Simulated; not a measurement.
# What PBE and RPA@PBE cost for C7H10CuNO

C7H10CuNO has 20 atoms, and is taken here as neutral and with spin multiplicity 1. A run at the RPA@PBE/def2-SVP level (207 basis functions) finished in 10 s, on 4 threads of an Arm Neoverse V1, building on an earlier run.

Neighbour distances include: Cu–O 1.94 Å, Cu–N 1.92 Å, Cu–C 1.96 Å, C–O 1.28 Å. Single points, run with an electronic-structure code. Settings: no search from other starts. Each one ran with 4 threads of an Arm Neoverse V1.

| Method | Basis | Energy (hartree) | Correlation energy (hartree) | HOMO–LUMO gap (eV) | Wall time | Notes |
| --- | --- | --- | --- | --- | --- | --- |
| PBE-D4 | def2-SVP (207 functions) | −2042.00480 | – | 3.25 | 3.9 s | started from an earlier run |
| r²SCAN-D4 | def2-TZVP (384 functions) | −2043.18800 | – | 3.58 | 15 s | started from an earlier run |
| HF | STO-3G (73 functions) | −2015.46512 | – | 8.41 | 1.1 s |  |
| PBE0-D4 | def2-SVP (207 functions) | −2042.02365 | – | 5.25 | 6.5 s | started from an earlier run |
| B2PLYP | def2-TZVP (384 functions) | −2042.76947 | – | – | 28 s | 18 frozen orbitals; started from an earlier run |
| MP2 | def2-SVP (207 functions) | −2040.21981 | −1.66405 | – | 6.5 s | 18 frozen orbitals; started from an earlier run |
| RPA@PBE | def2-SVP (207 functions) | −2040.93209 | −2.48392 | – | 10 s | 18 frozen orbitals; started from an earlier run |

No ratio to PBE-D4/def2-SVP is drawn for the higher levels, because of different settings or a start from an earlier run.

The RPA@PBE/def2-SVP run was launched with `dft run in.yaml --threads 4 --pin off --events-out ev --progress --plain --max-ram 6963MiB`.

Times are wall-clock times, each measured once on a shared host, where other jobs can slow it. The program was a development build of December 2026, and later builds may differ in speed. Results belong to these settings; their convergence is not shown here.
